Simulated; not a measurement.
CHCl2GeNO at 2 levels of theory: results, times and hardware

CHCl2GeNO has 7 atoms, and is taken here with a charge of −1 and with spin multiplicity 2. A run at the CAM-B3LYP/def2-mTZVPP level (162 basis functions) took 8.5 s, on 4 threads of an AMD EPYC 7B13 (Zen 3). Every run below took under a minute.

Neighbour distances include: Ge–Cl 2.13 Å, Ge–N 1.81 Å, C–O 1.16 Å, C–N 1.21 Å. Single points with forces, computed with an electronic-structure code. Settings: unrestricted. Each run used 4 threads of an AMD EPYC 7B13 (Zen 3).

Method     Basis                        Energy (hartree)  Wall time
PBEsol-D4  aug-pcseg-2 (320 functions)  −3162.04901       26 s
CAM-B3LYP  def2-mTZVPP (162 functions)  −3166.34290       8.5 s

No ratio is drawn from the two times, since the runs differ in settings.

The CAM-B3LYP/def2-mTZVPP run was launched with:
    dft run in.yaml --threads 4 --pin off --events-out ev --progress --plain --max-ram 10444MiB

Each time is the wall time of a single run on a host shared with other jobs, which makes it rough. The times of the program are those of a development build of December 2026. Unless noted, its times include a search for a lower state from other starts. The results hold for the settings shown, and need not be converged.
